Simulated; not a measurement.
# The cost of calculations on C9H24AlN

C9H24AlN has 35 atoms, and is taken here as neutral and with spin multiplicity 1. A run at the MP2/def2-SVP level (278 basis functions) took 13 s, on 4 threads of an Arm Neoverse V1, building on an earlier run. Every run below took under a minute.

Neighbour distances include: Al–N 2.14 Å, Al–C 2.01 Å, C–N 1.48 Å, C–C 1.54 Å. Single points, computed with an electronic-structure code. Settings: no search from other starts. Each run used 4 threads of an Arm Neoverse V1.

| Method | Basis | Energy (hartree) | Correlation energy (hartree) | HOMO–LUMO gap (eV) | Dipole (D) | Wall time | Notes |
| --- | --- | --- | --- | --- | --- | --- | --- |
| PBE-D4 | def2-TZVP (491 functions) | −654.06250 | – | 4.79 | 4.84 | 18 s | started from an earlier run; also forces |
| B97M-V | def2-TZVP (491 functions) | −654.69962 | – | 5.14 | – | 57 s | started from an earlier run |
| r²SCAN-D4 | def2-TZVP (491 functions) | −654.48207 | – | 5.55 | – | 26 s | started from an earlier run |
| HF | 6-31G (151 functions) | −650.94937 | – | 14.01 | – | 2.5 s |  |
| B3LYP-D4 | 6-31G (151 functions) | −654.55653 | – | 7.05 | – | 6.0 s |  |
| PBE0-D4 | def2-TZVP (491 functions) | −654.15924 | – | 6.82 | – | 31 s | started from an earlier run |
| r²SCAN0-D4 | def2-TZVP (491 functions) | −654.44565 | – | 7.32 | – | 41 s | started from an earlier run |
| MP2 | def2-SVP (278 functions) | −652.35812 | −1.57201 | – | – | 13 s | 15 frozen orbitals; started from an earlier run |

With matching settings and hardware, B3LYP-D4/6-31G took about 2.4 times as long as HF/6-31G. No ratio to HF/6-31G is drawn for PBE0-D4/def2-TZVP, r²SCAN0-D4/def2-TZVP or MP2/def2-SVP, since the runs differ in settings.

The MP2/def2-SVP run was launched with `dft run in.yaml --threads 4 --pin off --events-out ev --progress --plain --max-ram 6963MiB`.

Each time is the wall time of a single run on a host shared with other jobs, which makes it rough. The program was a development build of December 2026, and later builds may differ in speed. The results hold for the settings shown, and need not be converged.
